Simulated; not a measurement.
# How long does PBE0 take for Mo3O9?

Mo3O9 has 12 atoms, and is taken here as neutral and with spin multiplicity 3, which need not be its ground state. A run at the PBE0-D4/def2-SVP level (219 basis functions) finished in 22 s, on 4 threads of an Arm Neoverse V2. Every run below took under a minute.

Neighbour distances: Mo–Mo 2.83 to 3.57 Å, Mo–O 1.69 to 1.95 Å, O–O 1.48 Å. Single points, run with an electronic-structure code. Settings: def2-SVP (219 functions); unrestricted; no search from other starts; core potential. Each one ran with 4 threads of an Arm Neoverse V2.

| Method | Energy (hartree) | Wall time | Notes |
| --- | --- | --- | --- |
| PBE-D4 | −880.86988 | 14 s | started from an earlier run |
| r²SCAN-D4 | −881.17313 | 39 s | started from an earlier run |
| PBE0-D4 | −880.54408 | 22 s |  |

No ratio to PBE-D4 is drawn for r²SCAN-D4 or PBE0-D4, because of different settings or a start from an earlier run.

The PBE0-D4 run was launched with `dft run in.yaml --threads 4 --pin off --events-out ev --progress --plain --max-ram 6963MiB`.

Times are wall-clock times, each measured once on a host shared with other jobs, which makes it rough. The program was a development build of December 2026, and later builds may differ in speed. Results belong to these settings; their convergence is not shown here.
